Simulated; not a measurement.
# CaWO3 at 2 levels of theory: results, times and hardware

The system is a crystal of composition CaWO3. A run at the r²SCAN level (20 atoms, 6×4×6 k mesh) needed 67 s, on 4 threads of an Arm Neoverse V1.

Cell: 20 atoms, space group Pnma, edges of 5.436, 8.242 and 5.596 Å, angles of 90°, 12.54 Å³ per atom. Single points with forces, stress and bands on a path, run with an electronic-structure code. Settings: a 6×4×6 k mesh; no spin polarisation. Each one ran with 4 threads of an Arm Neoverse V1.

| Method | Basis | Gap (eV) | Pressure (GPa) | Largest force (eV/Å) | Wall time | Notes |
| --- | --- | --- | --- | --- | --- | --- |
| PBE+U | PAW, 420 eV | 1.32 | 0.0 | 0.002 | 2.7 min | U = 6.2 eV on W |
| r²SCAN | PAW, 500 eV | none | −9.9 | 1.131 | 67 s |  |

No cost ratio is given, since the runs differ in settings.

The r²SCAN run was launched with `dft run input.yaml --threads 4 --pin off --max-ram 10240MiB --backend cpu --events-out ev --progress --plain --runs-dir out`.

Each time is the wall time of a single run on a host shared with other jobs, which makes it rough. The program was a development build of December 2026, and later builds may differ in speed. Gaps are read on the k mesh, which can miss the band edges. Results belong to these settings; their convergence is not shown here.
